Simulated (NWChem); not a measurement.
# C3H5O: results and run times by method

C3H5O (SMILES C[C]1CO1) has 9 atoms, and is taken here as neutral and with spin multiplicity 2. A run at the PBE0/def2-SVP level (81 basis functions) took 1.8 min in NWChem, on 1 thread of an Intel Xeon Platinum 8259CL (Cascade Lake).

Neighbour distances: C–O 1.36 to 1.43 Å, C–C 1.45 to 1.48 Å, C–H 1.08 to 1.10 Å. Single points with forces, run with NWChem 7.3.0. Settings: unrestricted. Each run used 1 thread of an Intel Xeon Platinum 8259CL (Cascade Lake).

| Method | Basis | Energy (hartree) | Dipole (D) | Wall time |
| --- | --- | --- | --- | --- |
| SVWN5 | 6-31G (46 functions) | −190.72309 | 1.95 | 22 s |
| HF | def2-SVP (81 functions) | −191.12942 | 2.22 | 22 s |
| PBE0 | def2-SVP (81 functions) | −192.07622 | 1.78 | 1.8 min |

No ratio to SVWN5/6-31G is drawn for PBE0/def2-SVP, since the runs differ in settings.

The PBE0/def2-SVP run was launched with `python run.py`.

Each time is the wall time of a single run on a host shared with other jobs, which makes it rough. The results hold for the settings shown, and need not be converged.
